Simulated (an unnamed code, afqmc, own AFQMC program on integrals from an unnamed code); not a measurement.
# What PBE and CCSD(T) cost for BN2H

BN2H has 4 atoms, and is taken here as neutral and with spin multiplicity 3, which need not be its ground state. A run at the CCSD(T)/def2-QZVPP level (201 basis functions) needed 22 s in the unnamed code, on 4 threads of an Arm Neoverse V2.

Neighbour distances: B–N 1.25 to 1.40 Å, N–H 0.99 Å. Single points, run with the unnamed code.

| Method | Basis | Energy (hartree) | Correlation energy (hartree) | Wall time | Hardware | Notes |
| --- | --- | --- | --- | --- | --- | --- |
| PBE | cc-pVDZ (47 functions) | −134.70298 | – | 0.69 s | 1 thread, Arm Neoverse V2 | unrestricted |
| r²SCAN | cc-pVDZ (47 functions) | −134.79816 | – | 1.8 s | 1 thread, Arm Neoverse V2 | unrestricted |
| HF | cc-pVDZ (47 functions) | −134.13225 | – | 0.24 s | 1 thread, Arm Neoverse V2 | unrestricted |
| B3LYP | cc-pVDZ (47 functions) | −134.87483 | – | 0.96 s | 1 thread, Arm Neoverse V2 | unrestricted |
| PBE0 | cc-pVDZ (47 functions) | −134.70784 | – | 0.96 s | 1 thread, Arm Neoverse V2 | unrestricted |
| ωB97M-V | cc-pVDZ (47 functions) | −134.82428 | – | 3.8 s | 1 thread, Arm Neoverse V2 | unrestricted |
| B2PLYP | cc-pVDZ (47 functions) | −134.73934 | – | 1.1 s | 1 thread, Arm Neoverse V2 | 3 frozen orbitals; unrestricted |
| MP2 | cc-pVDZ (47 functions) | −134.46334 | −0.34308 | 0.48 s | 1 thread, Arm Neoverse V2 | 3 frozen orbitals; restricted open-shell |
| RPA@PBE | cc-pVDZ (47 functions) | −134.66262 | −0.57433 | 1.8 s | 1 thread, Arm Neoverse V2 | 3 frozen orbitals; unrestricted |
| CCSD(T) | cc-pVDZ (47 functions) | −134.50676 | −0.37451 | 2.3 s | 1 thread, Arm Neoverse V2 | 3 frozen orbitals; unrestricted |
| CCSD(T) | def2-TZVPP (107 functions) | −134.63232 | −0.45917 | 5.5 s | 1 × NVIDIA H100 + 2 threads, AMD EPYC 7R13 (Zen 3) | 3 frozen orbitals; unrestricted |
| CCSD(T) | def2-QZVPP (201 functions) | −134.66641 | −0.48744 | 22 s | 4 threads, Arm Neoverse V2 | 3 frozen orbitals; unrestricted |
| CCSDT(Q) | cc-pVDZ (47 functions) | −134.50991 | −0.37766 | 55 s | 1 thread, Arm Neoverse V2 | 3 frozen orbitals; unrestricted |

No ratio to PBE/cc-pVDZ is drawn for the higher levels, because of different hardware or settings or searches for a lower state. CCSDT(Q)/cc-pVDZ lies 3.15 millihartree below CCSD(T)/cc-pVDZ.

The geometry is the same as above. Single point, computed with afqmc (an in-house AFQMC program). Settings: cc-pVDZ (47 functions); unrestricted; 14 correlated electrons; integrals made beforehand. AFQMC/HF (phaseless, with the HF trial state; statistical error 1.31 millihartree) result: energy −134.50640 hartree.

The CCSD(T)/def2-QZVPP run was launched with `dft run in.yaml --threads 4 --pin off --events-out ev --progress --plain --max-ram 9574MiB`.

Times are wall-clock times, each measured once on a host shared with other jobs, which makes it rough. Other jobs may have used the GPU too. The unnamed code was a development build of December 2026, and later builds may differ in speed. Unless noted, its times include a search for a lower state from other starts. The results hold for the settings shown, and need not be converged.
